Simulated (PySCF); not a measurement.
# How long does B3LYP take for HBrCl?

HBrCl (SMILES Cl[BrH+]) has 3 atoms, and is taken here with a charge of +1 and with spin multiplicity 1. A run at the B3LYP-D3(BJ)/def2-TZVP level (91 basis functions) took 0.93 s in PySCF, on 1 thread of an Intel Xeon Platinum 8581C (Emerald Rapids).

Neighbour distances: Br–Cl 2.15 Å, Br–H 1.45 Å. Single points, computed with PySCF 2.14.0 (with in-house routines). Settings: def2-TZVP (91 functions); density fitting. Each one ran with 1 thread of an Intel Xeon Platinum 8581C (Emerald Rapids).

| Method | Energy (hartree) | HOMO–LUMO gap (eV) | Wall time |
| --- | --- | --- | --- |
| OPBE | −3035.30453 | 2.51 | 1.8 s |
| PBE-D3(BJ) | −3034.00561 | 2.43 | 1.9 s |
| r²SCAN-D3(BJ) | −3034.52339 | 2.81 | 2.7 s |
| HF | −3032.12044 | 12.30 | 0.29 s |
| B3LYP-D3(BJ) | −3034.61849 | 4.36 | 0.93 s |
| HSE06 | −3034.12241 | 4.09 | 2.2 s |
| PBE0-D3(BJ) | −3034.12375 | 4.89 | 0.89 s |

No ratio to PBE-D3(BJ) is drawn for the higher levels, because of different settings or a very short run.

Times are wall-clock times, each measured once on a shared host, where other jobs can slow it. The results hold for the settings shown, and need not be converged.
